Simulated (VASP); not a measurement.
How long does r²SCAN take for TmPo?

The system is a crystal of composition TmPo. A run at the r²SCAN level (2 atoms, 9×9×9 k mesh) took 40 min in VASP, with 1 MPI rank on an Intel Xeon Platinum 8375C (Ice Lake).

Cell: 2 atoms, space group Fm-3m, edges of 4.424 Å, angles of 60°, 30.61 Å³ per atom. Single points with populations, run with VASP 6.6.1. Settings: spin-polarised.

Method  Basis                   k mesh    Gap (eV)  Pressure (GPa)  Net moment (μB)  Wall time  Hardware
LDA     PAW (Po_d, Tm), 600 eV  10×10×10  none      −0.5            1.09             7.5 min    1 MPI rank, AMD EPYC 7R13 (Zen 3)
PBE     PAW (Po_d, Tm), 600 eV  10×10×10  none      4.6             1.13             7.3 min    1 MPI rank, AMD EPYC 7R13 (Zen 3)
r²SCAN  PAW (Po_d, Tm), 800 eV  9×9×9     none      4.0             1.16             40 min     1 MPI rank, Intel Xeon Platinum 8375C (Ice Lake)

No ratio to PBE is drawn for r²SCAN, since the runs differ in hardware and settings. The time of r²SCAN includes a first step with PBE, which took 8.0 min. A busy host probably lengthened the run of PBE.

Each step of the r²SCAN run was launched with:
    mpirun -np 1 vasp_std > vasp.out

Times are wall-clock times, each measured once on a shared host, where other jobs can slow it. Some runs may not have reached the lowest state. The results hold for the settings shown, and need not be converged.
